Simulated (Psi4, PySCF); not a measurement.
# How long does CCSD(T) take for Si4?

Si4 has 4 atoms, and is taken here with a charge of −3 and with spin multiplicity 2. A run at the CCSD(T)/cc-pVDZ level (72 basis functions) took 39 s in PySCF, on 1 thread of an Intel Xeon 6975P-C (Granite Rapids).

Neighbour distances: Si–Si 1.86 to 1.92 Å. Single points with forces, run with Psi4 1.11. Settings: unrestricted. Hardware for each run: 1 thread of an AMD EPYC 7R43 (Zen 3).

| Method | Basis | Energy (hartree) | Notes |
| --- | --- | --- | --- |
| HF | 3-21G (52 functions) | −1148.48510 |  |
| B3LYP | 6-31G* (76 functions) | −1157.06741 | Cartesian functions |

The highest filled level lies above zero in at least one run, where the extra charge is then held only by the finite basis.

The geometry is the same as above. Single point, computed with PySCF 2.14.0. Settings: cc-pVDZ (72 functions); unrestricted. CCSD(T) (20 frozen orbitals) took 39 s on 1 thread of an Intel Xeon 6975P-C (Granite Rapids). Result: energy −1155.13567 hartree, correlation energy −0.41949 hartree.

The highest filled level lies above zero in at least one run, where the extra charge is then held only by the finite basis.

The CCSD(T)/cc-pVDZ run was launched with `OMP_NUM_THREADS=1 python run.py`.

Each time is the wall time of a single run on a shared host, where other jobs can slow it. The results hold for the settings shown, and need not be converged.
